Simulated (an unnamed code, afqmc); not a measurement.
# The cost of calculations on C2Al

C2Al has 3 atoms, and is taken here as neutral and with spin multiplicity 2. A run at the CCSD(T)/def2-QZVPP level (184 basis functions) needed 45 s in the unnamed code, on one NVIDIA H100 GPU and 2 threads of an AMD EPYC 7R13 (Zen 3).

Neighbour distances: Al–C 1.88 Å, C–C 1.24 Å. Single points, computed with the unnamed code.

| Method | Basis | Energy (hartree) | Correlation energy (hartree) | Wall time | Hardware | Notes |
| --- | --- | --- | --- | --- | --- | --- |
| BLYP | def2-QZVPP (184 functions) | −318.50034 | – | 7.0 s | 1 × NVIDIA H100 + 2 threads, AMD EPYC 7R13 (Zen 3) | unrestricted |
| PBE | def2-QZVPP (184 functions) | −318.27069 | – | 5.5 s | 1 × NVIDIA H100 + 2 threads, AMD EPYC 7R13 (Zen 3) | unrestricted |
| B97M-V | def2-QZVPP (184 functions) | −318.44257 | – | 7.5 s | 1 × NVIDIA H100 + 2 threads, AMD EPYC 7R13 (Zen 3) | unrestricted |
| r²SCAN | def2-QZVPP (184 functions) | −318.42162 | – | 7.0 s | 1 × NVIDIA H100 + 2 threads, AMD EPYC 7R13 (Zen 3) | unrestricted |
| HF | def2-QZVPP (184 functions) | −317.53545 | – | 47 s | 1 thread, AMD EPYC 7R13 (Zen 3) | unrestricted |
| B3LYP | def2-QZVPP (184 functions) | −318.52097 | – | 4.8 s | 1 × NVIDIA H100 + 2 threads, AMD EPYC 7R13 (Zen 3) | unrestricted |
| PBE0 | def2-QZVPP (184 functions) | −318.27857 | – | 3.1 s | 1 × NVIDIA H100 + 2 threads, AMD EPYC 7R13 (Zen 3) | unrestricted |
| ωB97M-V | def2-QZVPP (184 functions) | −318.44818 | – | 9.0 s | 1 × NVIDIA H100 + 2 threads, AMD EPYC 7R13 (Zen 3) | unrestricted |
| B2PLYP | def2-QZVPP (184 functions) | −318.31777 | – | 6.0 s | 1 × NVIDIA H100 + 2 threads, AMD EPYC 7R13 (Zen 3) | 7 frozen orbitals; unrestricted |
| MP2 | def2-SVP (46 functions) | −317.57833 | −0.22199 | 7.0 s | 1 thread, AMD EPYC | 7 frozen orbitals; unrestricted; density fitting; also forces |
| RPA@PBE | cc-pVDZ (46 functions) | −317.92809 | −0.49019 | 5.5 s | 1 thread, AMD EPYC | 7 frozen orbitals; unrestricted |
| MRCISD+Q(9,9) | cc-pVDZ (46 functions) | −317.79620 | – | 45 s | 1 thread, AMD EPYC | frozen core; restricted open-shell |
| CCSD(T) | def2-QZVPP (184 functions) | −317.90070 | −0.39332 | 45 s | 1 × NVIDIA H100 + 2 threads, AMD EPYC 7R13 (Zen 3) | 7 frozen orbitals; unrestricted |

No ratio to PBE/def2-QZVPP is drawn for the higher levels, because of different hardware or settings or searches for a lower state. Some correlated runs don't start from the lowest Hartree–Fock determinant. ⟨S²⟩ of the unrestricted determinant reaches 1.34, against 0.75 for a pure spin state. The T1 diagnostic reaches 0.099, so coupled cluster is less dependable here than usual.

Another geometry was used too. Neighbour distances: C–C 1.24 Å. No bond of normal length joins Al and C2, which come within 2.54 Å. The geometry need not be a minimum. Single point, computed with afqmc (an in-house AFQMC program). Settings: cc-pVDZ (46 functions); restricted open-shell; 11 correlated electrons; integrals made beforehand. AFQMC/HF (phaseless, with the HF trial state; statistical error 2.37 millihartree) result: energy −317.74756 hartree.

The geometry is the same as just above. Single points, run with the unnamed code. Settings: cc-pVDZ (46 functions); unrestricted. Each run used 1 thread of an Intel Xeon Platinum 8175M (Skylake).

| Method | Energy (hartree) | Correlation energy (hartree) | Wall time | Notes |
| --- | --- | --- | --- | --- |
| PBE | −318.18374 | – | 4.8 s |  |
| CCSDT(Q) | −317.76928 | −0.30095 | 1.7 min | 7 frozen orbitals |

No cost ratio is given, because of searches for a lower state. ⟨S²⟩ of the unrestricted determinant reaches 1.24, against 0.75 for a pure spin state. The T1 diagnostic reaches 0.082, so coupled cluster is less dependable here than usual.

The CCSD(T)/def2-QZVPP run was launched with `dft run in.yaml --threads 2 --pin off --events-out ev --progress --plain --max-ram 24576MiB --backend cuda --devices 0, --max-vram 18GiB`.

Times are wall-clock times, each measured once on a host shared with other jobs, which makes it rough. Other jobs may have used the GPU too. The unnamed code was a development build of December 2026, and later builds may differ in speed. Unless noted, its times include a search for a lower state from other starts. Results belong to these settings; their convergence is not shown here.
